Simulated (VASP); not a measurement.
# In3NO3: results and run times by method

The system is a crystal of composition In3NO3. A run at the r²SCAN level (14 atoms, 6×6×6 k mesh) needed 68 min in VASP, with 1 MPI rank on an AMD EPYC 7R13 (Zen 3).

Cell: 14 atoms, space group R-3m, edges of 6.598 Å, angles of 59.3°, 14.28 Å³ per atom. Single points with forces, stress and field gradients, run with VASP 6.6.1. Settings: plane waves to 520 eV with PAW (In_d, N, O); no spin polarisation.

| Method | k mesh | Gap (eV) | Pressure (GPa) | Largest force (eV/Å) | Wall time | Hardware |
| --- | --- | --- | --- | --- | --- | --- |
| LDA | 6×6×6 | none | −9.8 | 0.254 | 14 min | 1 MPI rank, AMD EPYC 7R13 (Zen 3) |
| PBE | 5×5×5 | none | −0.4 | 0.092 | 10 min | 1 MPI rank, Intel Xeon Platinum 8259CL (Cascade Lake) |
| r²SCAN | 6×6×6 | 0.34 | −5.4 | 0.119 | 68 min | 1 MPI rank, AMD EPYC 7R13 (Zen 3) |

No ratio to PBE is drawn for r²SCAN, since the runs differ in hardware and settings. r²SCAN gives a gap of 0.34 eV where LDA gives none. The time of r²SCAN includes a first step with PBE, which took 8.9 min. A busy host probably lengthened the runs of LDA and r²SCAN.

Each step of the r²SCAN run was launched with `mpirun -np 1 vasp_std > vasp.out`.

Each time is the wall time of a single run on a shared host, where other jobs can slow it. Gaps are read on the k mesh, which can miss the band edges. Results belong to these settings; their convergence is not shown here.
